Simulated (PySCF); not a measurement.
How long does CCSD(T) take for C2H5F2?

C2H5F2 has 9 atoms, and is taken here as neutral and with spin multiplicity 2. A run at the CCSD(T)/def2-SVP level (81 basis functions) took 75 s in PySCF, on 2 threads of an Intel Xeon 6975P-C (Granite Rapids). Every run below took under five minutes.

Neighbour distances: C–F 1.34 Å, C–H 1.09 to 1.32 Å. No bond of normal length joins CH2F2 and CH3, which come within 1.37 Å. The geometry comes from a search for a transition state. Single points, run with PySCF 2.14.0. Settings: unrestricted; density fitting. Each run used 2 threads of an Intel Xeon 6975P-C (Granite Rapids).

Method     Basis                       Energy (hartree)  Correlation energy (hartree)  Dipole (D)  Wall time  Notes
PBE-D4     def2-TZVPP (194 functions)  −278.63545        –                             1.35        14 s
SVWN5      def2-TZVPP (194 functions)  −276.91148        –                             1.39        12 s
r²SCAN-D4  def2-TZVPP (194 functions)  −278.80044        –                             1.48        39 s
B3LYP-D4   def2-TZVPP (194 functions)  −278.94266        –                             1.58        23 s
PBE0-D4    def2-TZVPP (194 functions)  −278.64135        –                             1.57        3.9 min
ωB97M-V    def2-TZVPP (194 functions)  −278.82079        –                             1.60        1.7 min
PBE-QIDH   def2-TZVPP (194 functions)  −278.59685        –                             –           2.6 min    4 frozen orbitals
MP2        def2-TZVPP (194 functions)  −278.38649        −0.84589                      –           31 s       4 frozen orbitals
CCSD(T)    def2-SVP (81 functions)     −277.90354        −0.70552                      –           75 s       4 frozen orbitals

At the same numerical settings on the same kind of machine, ωB97M-V/def2-TZVPP took about 7.1 times as long as PBE-D4/def2-TZVPP, PBE-QIDH/def2-TZVPP about 11 times and MP2/def2-TZVPP about 2.1 times. No ratio to PBE-D4/def2-TZVPP is drawn for CCSD(T)/def2-SVP, since the runs differ in settings.

The CCSD(T)/def2-SVP run was launched with:
    python input.py

Times are wall-clock times, each measured once on a shared host, where other jobs can slow it. The results hold for the settings shown, and need not be converged.
